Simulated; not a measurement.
# What PBE and r²SCAN cost for FeAl

The system is a crystal of composition FeAl. A relaxation of cell and atoms at the r²SCAN level (2 atoms, 20×20×16 k mesh) needed 4.4 min, on 1 thread of a virtual AMD Turin (Zen 5).

Starting cell: 2 atoms, space group P4/mmm, edges of 2.680, 2.680 and 3.513 Å, angles of 90°, 12.62 Å³ per atom. Relaxations of cell and atoms, computed with an electronic-structure code. Further output: populations. Settings: a 20×20×16 k mesh; spin-polarised.

| Method | Basis | Relaxed volume (Å³/atom) | Gap (eV) | Net moment (μB) | Wall time | Hardware | Notes |
| --- | --- | --- | --- | --- | --- | --- | --- |
| PBE | PAW, 420 eV | 11.88 | none | 0.70 | 3.7 min | 1 thread, Intel Xeon 6975P-C (Granite Rapids) |  |
| r²SCAN | PAW, 500 eV | 12.82 | none | 2.31 | 4.4 min | 1 thread, virtual AMD Turin (Zen 5) | also fields on a grid |

No cost ratio is given, since the runs differ in hardware and settings.

The r²SCAN run was launched with `dft run input.yaml --threads 1 --pin off --max-ram 3072MiB --backend cpu --events-out ev --progress --plain --runs-dir out`.

Each time is the wall time of a single run on a shared host, where other jobs can slow it. The times of the program are those of a development build of December 2026. With spin, its times can include a search for a lower state. Some runs may not have reached the lowest state. The results hold for the settings shown, and need not be converged.
